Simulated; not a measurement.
# How long does HSE06 take for B47SiN48?

The system is a supercell of composition B47SiN48 with a charge of −1 per cell. A run at the HSE06 level (96 atoms, 1×1×1 shifted k mesh) took 10 s, on one NVIDIA GB200 GPU and 8 threads of an Arm Neoverse V2. Every run below took under a minute.

Cell: 96 atoms, edges of 7.623, 8.802 and 8.407 Å, angles of 90°, 5.88 Å³ per atom. Single point with forces, populations and analysis of states, run with an electronic-structure code. Settings: plane waves to 420 eV with PAW; a 1×1×1 shifted k mesh; no spin polarisation; symmetry off. HSE06 took 10 s on one NVIDIA GB200 GPU and 8 threads of an Arm Neoverse V2. Result: gap 5.09 eV, largest force 0.383 eV/Å.

Starting cell: 96 atoms, edges of 7.623, 8.802 and 8.407 Å, angles of 90°, 5.88 Å³ per atom. Its atoms' positions may differ from those above. Relaxation of the atoms, computed with an electronic-structure code. Further output: populations. Settings: plane waves to 420 eV with PAW; a 1×1×1 shifted k mesh; no spin polarisation; symmetry off. PBEsol took 11 s on one NVIDIA GB200 GPU and 8 threads of an Arm Neoverse V2. Result: gap 3.72 eV.

The HSE06 run was launched with `dft run in.yaml --threads 8 --pin off --max-ram 118750MiB --runs-dir r --events-out ev --progress --plain --backend cuda --devices 0, --max-vram 170GiB`.

Times are wall-clock times, each measured once on a host shared with other jobs, which makes it rough. Other jobs may have used the GPU too. The times of the program are those of a development build of December 2026. Gaps lie between the cell's highest filled and lowest empty level on the k mesh. The 1×1×1 mesh is coarse, and a denser one would cost more. Results belong to these settings; their convergence is not shown here.
